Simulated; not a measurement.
Timings for UB4: PBE, r²SCAN and more

The system is a crystal of composition UB4. A run at the r²SCAN level (20 atoms, 5×5×8 k mesh) finished in 12 min, on 1 thread of an AMD EPYC 7R43 (Zen 3).

Cell: 20 atoms, space group P4/mbm, edges of 7.023, 7.023 and 3.951 Å, angles of 90°, 9.74 Å³ per atom. Single points with forces and stress, computed with an electronic-structure code. Settings: plane waves to 420 eV with PAW; a 4×4×6 k mesh. Each one ran with 8 threads of an Arm Neoverse V2.

Method  Gap (eV)  Pressure (GPa)  Largest force (eV/Å)  Net moment (μB)  Wall time  Notes
PBE     none      −0.2            0.008                 –                3.5 s      no spin polarisation
PBEsol  none      −4.9            0.045                 0.63             24 s       spin-polarised; started from an earlier run; also populations

No ratio is drawn from the two times, since the runs differ in settings.

Another cell: 20 atoms, space group P4/mbm, edges of 7.080, 7.080 and 3.978 Å, angles of 90°, 9.97 Å³ per atom. Single point with forces, stress, populations and field gradients, run with an electronic-structure code. Settings: plane waves to 500 eV with PAW; a 5×5×8 k mesh; spin-polarised. r²SCAN took 12 min on 1 thread of an AMD EPYC 7R43 (Zen 3). Result: no gap, pressure 1.7 GPa, largest force 0.209 eV/Å, net moment 8.04 μB.

The r²SCAN run was launched with:
    dft run input.yaml --threads 1 --pin off --max-ram 3072MiB --backend cpu --events-out ev --progress --plain --runs-dir out

Each time is the wall time of a single run on a shared host, where other jobs can slow it. The program was a development build of December 2026, and later builds may differ in speed. With spin, its times can include a search for a lower state. Some runs may not have reached the lowest state. The results hold for the settings shown, and need not be converged.
